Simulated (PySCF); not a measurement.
The cost of calculations on C9H14O2

C9H14O2 (SMILES CC(=O)OC1CC2CCC1C2) has 25 atoms, and is taken here as neutral and with spin multiplicity 1. An NMR calculation at the PBE0/6-31G* level (182 basis functions) finished in 64 s in PySCF, on 1 thread of an Arm Neoverse N1. Every run below took under five minutes.

Neighbour distances: C–O 1.20 to 1.43 Å, C–C 1.51 to 1.54 Å, C–H 1.09 to 1.10 Å. NMR calculations, computed with PySCF 2.14.0 (with in-house routines). Settings: 6-31G* (182 functions); density fitting. Hardware for each run: 1 thread of an Arm Neoverse N1.

Method  Mean C shielding (ppm)  Mean H shielding (ppm)  HOMO–LUMO gap (eV)  Wall time
B97-2   144.8                   30.50                   7.93                64 s
PBE0    145.5                   30.38                   8.31                64 s

Each time is the wall time of a single run on a host shared with other jobs, which makes it rough. The results hold for the settings shown, and need not be converged.
